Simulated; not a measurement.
# GePHO2 at 3 levels of theory: results, times and hardware

GePHO2 (SMILES O[P]1#[Ge][O]1) has 5 atoms, and is taken here as neutral and with spin multiplicity 1. A run at the CCSD(T)/def2-TZVP level (153 basis functions) finished in 75 s, on 1 thread of an Arm Neoverse V1. Every run below took under five minutes.

Neighbour distances: Ge–P 2.29 Å, Ge–O 1.79 Å, P–O 1.66 to 1.70 Å, O–H 0.96 Å. Single points, computed with an electronic-structure code. Each one ran with 1 thread of an Arm Neoverse V1.

| Method | Basis | Energy (hartree) | Wall time | Notes |
| --- | --- | --- | --- | --- |
| r²SCAN-D4 | def2-SVP (83 functions) | −2568.83150 | 2.4 s | no search from other starts |
| HF | STO-3G (38 functions) | −2536.88881 | 0.26 s |  |

No ratio is drawn from the two times, since the runs differ in settings.

Another geometry was used too. Neighbour distances: Ge–P 2.33 Å, Ge–O 1.82 Å, P–O 1.67 to 1.72 Å, O–H 0.97 Å. Single point, run with an electronic-structure code. Settings: def2-TZVP (153 functions). CCSD(T) (16 frozen orbitals) took 75 s on 1 thread of an Arm Neoverse V1. Result: energy −2567.39591 hartree, correlation energy −0.89064 hartree.

The CCSD(T)/def2-TZVP run was launched with `dft run input.yaml --threads 1 --pin off --max-ram 2610MiB --events-out events.jsonl --progress --plain --runs-dir runs`.

Each time is the wall time of a single run on a host shared with other jobs, which makes it rough. The program was a development build of December 2026, and later builds may differ in speed. Unless noted, its times include a search for a lower state from other starts. The results hold for the settings shown, and need not be converged.
